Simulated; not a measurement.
# Timings for C3H8B: HF and r²SCAN

C3H8B (SMILES B[CH2].[CH2][CH2]) has 12 atoms, and is taken here as neutral and with spin multiplicity 2. A run at the r²SCAN-D4/def2-SVP level (96 basis functions) took 2.6 s, on 2 threads of an Arm Neoverse V2. Every run below took under ten seconds.

Neighbour distances: C–C 1.32 Å, B–C 1.49 Å, C–H 1.08 Å, B–H 1.17 Å. No bond of normal length joins C2H4 and CH4B, which come within 2.88 Å. Single points, computed with an electronic-structure code. Settings: unrestricted. Each run used 2 threads of an Arm Neoverse V2.
- r²SCAN-D4 (def2-SVP, 96 functions; no search from other starts): 2.6 s; energy −143.65597 hartree
- HF (STO-3G, 28 functions): 0.14 s; energy −141.11081 hartree

No cost ratio is given, since the runs differ in settings. ⟨S²⟩ of the unrestricted determinant reaches 0.99, against 0.75 for a pure spin state.

The r²SCAN-D4/def2-SVP run was launched with `dft run input.yaml --threads 2 --pin off --max-ram 4350MiB --events-out events.jsonl --progress --plain --runs-dir runs`.

Times are wall-clock times, each measured once on a host shared with other jobs, which makes it rough. The program was a development build of December 2026, and later builds may differ in speed. Unless noted, its times include a search for a lower state from other starts. Results belong to these settings; their convergence is not shown here.
